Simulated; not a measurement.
# The cost of calculations on InBNH3O

InBNH3O has 7 atoms, and is taken here as neutral and with spin multiplicity 1. A run at the r²SCAN-D4/def2-SVP level (83 basis functions) needed 2.2 s, on 2 threads of an Intel Xeon at 2.5 GHz (Skylake/Cascade Lake). Every run below took under ten seconds.

Neighbour distances include: In–O 1.94 Å, B–N 1.24 Å, O–H 0.95 Å, N–H 0.99 Å. No bond of normal length joins BNH2 and InHO, which come within 3.15 Å. Single points, computed with an electronic-structure code. Hardware for each run: 2 threads of an Intel Xeon at 2.5 GHz (Skylake/Cascade Lake).
- r²SCAN-D4 (def2-SVP, 83 functions; no search from other starts; core potential): 2.2 s; energy −346.64482 hartree, HOMO–LUMO gap 4.68 eV
- HF (STO-3G, 45 functions): 0.98 s; energy −5836.50502 hartree

No cost ratio is given, since the runs differ in settings.

The r²SCAN-D4/def2-SVP run was launched with `dft run input.yaml --threads 2 --pin off --max-ram 4350MiB --events-out events.jsonl --progress --plain --runs-dir runs`.

Times are wall-clock times, each measured once on a host shared with other jobs, which makes it rough. The times of the program are those of a development build of December 2026. Unless noted, its times include a search for a lower state from other starts. Results belong to these settings; their convergence is not shown here.
